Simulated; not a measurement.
# What HF and r²SCAN cost for C7H7OP

C7H7OP (SMILES C=Cc1pcccc1O) has 16 atoms, and is taken here as neutral and with spin multiplicity 1. A run at the r²SCAN-D4/def2-SVP level (165 basis functions) took 6.0 s, on 2 threads of an Arm Neoverse V1. Every run below took under ten seconds.

Neighbour distances include: C–P 1.73 to 1.75 Å, C–O 1.36 Å, C–C 1.33 to 1.46 Å, O–H 0.96 Å. Single points, computed with an electronic-structure code. Each run used 2 threads of an Arm Neoverse V1.

| Method | Basis | Energy (hartree) | HOMO–LUMO gap (eV) | Wall time | Notes |
| --- | --- | --- | --- | --- | --- |
| r²SCAN-D4 | def2-SVP (165 functions) | −686.92164 | 3.17 | 6.0 s | no search from other starts |
| HF | STO-3G (56 functions) | −676.58781 | – | 0.52 s |  |

No ratio is drawn from the two times, since the runs differ in settings.

The r²SCAN-D4/def2-SVP run was launched with `dft run input.yaml --threads 2 --pin off --max-ram 5220MiB --events-out events.jsonl --progress --plain --runs-dir runs`.

Times are wall-clock times, each measured once on a host shared with other jobs, which makes it rough. The times of the program are those of a development build of December 2026. Unless noted, its times include a search for a lower state from other starts. Results belong to these settings; their convergence is not shown here.
